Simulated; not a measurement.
# Timings for Sr3CaS4: PBE, HSE06 and more

The system is a crystal of composition Sr3CaS4. A run at the HSE06 level (8 atoms, 2×2×4 k mesh) took 72 s, on 4 threads of an Arm Neoverse V1.

Cell: 8 atoms, space group Cmmm, edges of 7.300, 7.300 and 4.215 Å, angles of 90°, 90° and 109.5°, 26.47 Å³ per atom. Single points with forces, stress and bands on a path, run with an electronic-structure code. Settings: no spin polarisation. Each one ran with 4 threads of an Arm Neoverse V1.
- PBE (plane waves to 420 eV with PAW; 4×4×6 mesh; also fields on a grid): 13 s; gap 2.45 eV, pressure 0.4 GPa, largest force 0.004 eV/Å
- r²SCAN (plane waves to 500 eV with PAW; 4×4×6 mesh; also fields on a grid): 14 s; gap 2.87 eV, pressure 0.0 GPa, largest force 0.001 eV/Å
- HSE06 (plane waves to 420 eV with PAW; 2×2×4 mesh): 72 s; gap 3.43 eV, pressure −0.1 GPa, largest force 0.022 eV/Å
- PBE0 (plane waves to 420 eV with PAW; 2×2×4 mesh; also fields on a grid): 64 s; gap 4.14 eV, pressure −0.2 GPa, largest force 0.023 eV/Å

No ratio to PBE is drawn for r²SCAN, HSE06 or PBE0, since the runs differ in settings.

Starting cell: 8 atoms, space group Cmmm, edges of 7.317, 7.317 and 4.225 Å, angles of 90°, 90° and 109.5°, 26.66 Å³ per atom. Relaxation of cell and atoms, computed with an electronic-structure code. Settings: plane waves to 500 eV with PAW; a 4×4×6 k mesh; no spin polarisation. r²SCAN took 34 s on 4 threads of an Arm Neoverse V1. Result: relaxed volume 26.47 Å³/atom, gap 2.87 eV.

The HSE06 run was launched with `dft run input.yaml --threads 4 --pin off --max-ram 5529MiB --backend cpu --events-out ev --progress --plain --runs-dir out`.

Times are wall-clock times, each measured once on a shared host, where other jobs can slow it. The times of the program are those of a development build of December 2026. Gaps are read on the k mesh, which can miss the band edges. Results belong to these settings; their convergence is not shown here.
